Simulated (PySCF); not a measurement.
# What PBE and CCSDTQ cost for CaCl

CaCl has 2 atoms, and is taken here with a charge of +1 and with spin multiplicity 1. A run at the CCSDTQ/STO-3G level (22 basis functions) finished in 17 s in PySCF, on 1 thread of an Intel Xeon Platinum 8259CL (Cascade Lake).

Neighbour distances: Ca–Cl 2.36 Å. Single points, computed with PySCF 2.14.0. Settings: STO-3G (22 functions). Hardware for each run: 1 thread of an Intel Xeon Platinum 8259CL (Cascade Lake).

| Method | Energy (hartree) | Correlation energy (hartree) | HOMO–LUMO gap (eV) | Wall time | Notes |
| --- | --- | --- | --- | --- | --- |
| PBE | −1125.29772 | – | 1.64 | 2.8 s |  |
| SVWN5 | −1122.31432 | – | 1.66 | 1.8 s |  |
| r²SCAN | −1125.71633 | – | 2.23 | 3.3 s |  |
| B3LYP | −1125.73638 | – | 2.96 | 2.9 s |  |
| M06-2X | −1125.78076 | – | 5.41 | 3.3 s |  |
| PBE0 | −1125.44585 | – | 3.46 | 2.5 s |  |
| B2PLYP | −1125.40367 | – | – | 2.5 s | 10 frozen orbitals |
| MP2 | −1124.44341 | −0.01616 | – | 0.86 s | 10 frozen orbitals |
| CISD | −1124.44674 | −0.01949 | – | 0.88 s | 10 frozen orbitals |
| CCSD(T) | −1124.44858 | −0.02133 | – | 0.99 s | 10 frozen orbitals |
| CCSDT | −1124.44866 | −0.02141 | – | 1.5 s | 10 frozen orbitals |
| CCSDT(Q) | −1124.44895 | −0.02170 | – | 3.3 s | 10 frozen orbitals |
| CCSDTQ | −1124.44877 | −0.02152 | – | 17 s | 10 frozen orbitals |

On like hardware and at like settings, M06-2X took about as long as r²SCAN, and CCSDTQ about 5.3 times as long. No ratio to r²SCAN is drawn for some of the others, because of a very short run. CCSDTQ lies 0.19 millihartree below CCSD(T).

The CCSDTQ run was launched with `OMP_NUM_THREADS=1 python input.py`.

Each time is the wall time of a single run on a shared host, where other jobs can slow it. The results hold for the settings shown, and need not be converged.
